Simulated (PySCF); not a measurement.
# The cost of calculations on C6H11N

C6H11N (SMILES C=CC(C)=NCC) has 18 atoms, and is taken here as neutral and with spin multiplicity 1. A TDDFT calculation at the PBE0/def2-SVPD level (228 basis functions) needed 55 s in PySCF, on 1 thread of an Intel Xeon Platinum 8259CL (Cascade Lake). Every run below took under five minutes.

Neighbour distances: C–N 1.27 to 1.44 Å, C–C 1.33 to 1.53 Å, C–H 1.08 to 1.10 Å. TDDFT calculations with polarisability, run with PySCF 2.14.0 (with in-house routines). Settings: def2-SVPD (228 functions); density fitting. Each run used 1 thread of an Intel Xeon Platinum 8259CL (Cascade Lake).
- revPBE (6 singlets; continuum solvent, chloroform): 63 s; lowest singlet excitation 3.44 eV, HOMO–LUMO gap 3.22 eV
- PBE0 (6 singlets and 2 triplets): 55 s; lowest singlet excitation 3.86 eV, HOMO–LUMO gap 5.46 eV

No cost ratio is given, since the runs differ in settings.

Times are wall-clock times, each measured once on a host shared with other jobs, which makes it rough. Results belong to these settings; their convergence is not shown here.
